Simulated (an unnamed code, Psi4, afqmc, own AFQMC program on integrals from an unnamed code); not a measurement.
# C2H6S at 21 levels of theory: results, times and hardware

C2H6S has 9 atoms, and is taken here as neutral and with spin multiplicity 1. A run at the CCSD(T)/cc-pV(Q+d)Z level (354 basis functions) needed 7.5 s in the unnamed code, on one NVIDIA H100 GPU and 2 threads of an AMD EPYC 7R13 (Zen 3).

Neighbour distances: C–S 1.80 Å, C–H 1.09 Å. Single points, computed with the unnamed code.

| Method | Basis | Energy (hartree) | Correlation energy (hartree) | HOMO–LUMO gap (eV) | Wall time | Hardware | Notes |
| --- | --- | --- | --- | --- | --- | --- | --- |
| LDA | cc-pV(Q+d)Z (354 functions) | −475.92323 | – | – | 4.7 s | 1 × NVIDIA H100 + 2 threads, AMD EPYC 7R13 (Zen 3) |  |
| PBE | cc-pV(Q+d)Z (354 functions) | −477.78036 | – | 4.88 | 4.7 s | 1 × NVIDIA H100 + 2 threads, AMD EPYC 7R13 (Zen 3) |  |
| r²SCAN | cc-pV(Q+d)Z (354 functions) | −477.98937 | – | – | 4.0 s | 1 × NVIDIA H100 + 2 threads, AMD EPYC 7R13 (Zen 3) |  |
| HF | cc-pV(Q+d)Z (354 functions) | −476.81312 | – | – | 12 s | 1 thread, AMD EPYC 7R13 (Zen 3) | unrestricted |
| B3LYP | cc-pV(Q+d)Z (354 functions) | −478.09546 | – | – | 3.1 s | 1 × NVIDIA H100 + 2 threads, AMD EPYC 7R13 (Zen 3) |  |
| PBE0 | cc-pV(Q+d)Z (354 functions) | −477.82973 | – | 7.01 | 3.8 s | 1 × NVIDIA H100 + 2 threads, AMD EPYC 7R13 (Zen 3) |  |
| ωB97M-V | cc-pV(Q+d)Z (354 functions) | −477.99276 | – | 10.59 | 7.5 s | 1 × NVIDIA H100 + 2 threads, AMD EPYC 7R13 (Zen 3) |  |
| B2PLYP | cc-pV(Q+d)Z (354 functions) | −477.87347 | – | – | 6.0 s | 1 × NVIDIA H100 + 2 threads, AMD EPYC 7R13 (Zen 3) | 7 frozen orbitals |
| RPA@PBE | cc-pV(Q+d)Z (354 functions) | −477.78014 | −0.99844 | – | 7.5 s | 1 × NVIDIA H100 + 2 threads, AMD EPYC 7R13 (Zen 3) | 7 frozen orbitals |
| SC-NEVPT2(8,8) | 6-31G* (61 functions) | −477.12086 | – | – | 20 s | 1 thread, AMD EPYC 7R13 (Zen 3) | frozen core |
| CCSD(T) | cc-pV(Q+d)Z (354 functions) | −477.45260 | −0.63947 | – | 7.5 s | 1 × NVIDIA H100 + 2 threads, AMD EPYC 7R13 (Zen 3) | 7 frozen orbitals |
| BCCD(T) | cc-pV(Q+d)Z (354 functions) | −477.45274 | −0.63962 | – | 13 s | 1 × NVIDIA H100 + 2 threads, AMD EPYC 7R13 (Zen 3) | 7 frozen orbitals |
| CCSDT(Q) | cc-pV(D+d)Z (81 functions) | −477.25743 | −0.49468 | – | 7.5 s | 1 × NVIDIA H100 + 2 threads, AMD EPYC 7R13 (Zen 3) | 7 frozen orbitals |
| CCSDTQ | STO-3G (25 functions) | −471.65974 | −0.17745 | – | 24 s | 1 thread, AMD EPYC 7R13 (Zen 3) | 7 frozen orbitals |

No ratio to PBE/cc-pV(Q+d)Z is drawn for the higher levels, because of different hardware or settings or a GPU on a shared host.

Neighbour distances: C–S 1.80 Å, C–H 1.09 Å. Single points, run with Psi4 1.11. Settings: cc-pVDZ (76 functions).

| Method | Energy (hartree) | Correlation energy (hartree) | HOMO–LUMO gap (eV) | Dipole (D) | Hardware | Notes |
| --- | --- | --- | --- | --- | --- | --- |
| PBE | −477.71766 | – | 5.39 | 1.47 | 1 thread, AMD EPYC 9R45 (Zen 5) | also forces |
| r²SCAN | −477.93078 | – | 5.97 | 1.57 | 1 thread, AMD EPYC 9R45 (Zen 5) | also forces |
| HF | −476.75832 | – | 13.90 | 1.64 | 1 thread, Intel Xeon at 2.7 GHz |  |
| PBE0 | −477.77270 | – | 7.67 | 1.55 | 1 thread, AMD EPYC 7R43 (Zen 3) | also forces |
| B2PLYP | −477.76813 | – | – | – | 1 thread, AMD EPYC 9R14 (Zen 4) | 7 frozen orbitals; density fitting for correlation |
| MP2 | −477.18791 | −0.42959 | – | – | 1 thread, Intel Xeon at 2.7 GHz | 7 frozen orbitals |
| MP3 | −477.22904 | −0.47072 | – | – | 1 thread, Intel Xeon Platinum 8488C (Sapphire Rapids) | 7 frozen orbitals |
| CCSD | −477.23464 | −0.47632 | – | – | 1 thread, Intel Xeon at 2.7 GHz | 7 frozen orbitals |

MP2 gives 90 % of the correlation energy of CCSD.

Another geometry was used too. Neighbour distances: C–S 1.80 Å, C–H 1.10 Å. Single point, computed with afqmc (an in-house AFQMC program). Settings: def2-SVP (76 functions); 20 correlated electrons; integrals made beforehand; AFQMC/HF (phaseless, with the HF trial state; statistical error 0.80 millihartree) on one NVIDIA H100 GPU and 1 thread of an AMD EPYC 7R13 (Zen 3). Result: energy −477.06004 hartree.

Neighbour distances at the start: C–S 1.82 Å, C–H 1.11 Å. Geometry optimisations, computed with the unnamed code.

| Method | Basis | Energy (hartree) | Dipole (D) | Wall time | Hardware | Notes |
| --- | --- | --- | --- | --- | --- | --- |
| PBE-D4 | def2-SVP (76 functions) | −477.53797 | 1.45 | 12 s | 2 threads, Intel Xeon at 2.5 GHz (Skylake/Cascade Lake) |  |
| r²SCAN-D4 | def2-TZVPP (188 functions) | −477.97631 | 1.61 | 27 s | 4 threads, Intel Xeon at 2.5 GHz (Skylake/Cascade Lake) |  |
| PBE0-D4 | def2-TZVPP (188 functions) | −477.82029 | 1.58 | 58 s | 2 threads, Intel Xeon at 2.5 GHz (Skylake/Cascade Lake) |  |
| B2PLYP | def2-TZVPP (188 functions) | −477.84774 | – | 59 s | 4 threads, Intel Xeon at 2.5 GHz (Skylake/Cascade Lake) | 7 frozen orbitals |

No ratio to PBE-D4/def2-SVP is drawn for r²SCAN-D4/def2-TZVPP, PBE0-D4/def2-TZVPP or B2PLYP/def2-TZVPP, since the runs differ in hardware or settings.

The CCSD(T)/cc-pV(Q+d)Z run was launched with `dft run in.yaml --threads 2 --pin off --events-out ev --progress --plain --max-ram 24576MiB --backend cuda --devices 0, --max-vram 18GiB`.

Times are wall-clock times, each measured once on a host shared with other jobs, which makes it rough. Other jobs may have used the GPU too. The unnamed code was a development build of December 2026, and later builds may differ in speed. Unless noted, its times include a search for a lower state from other starts. Results belong to these settings; their convergence is not shown here.
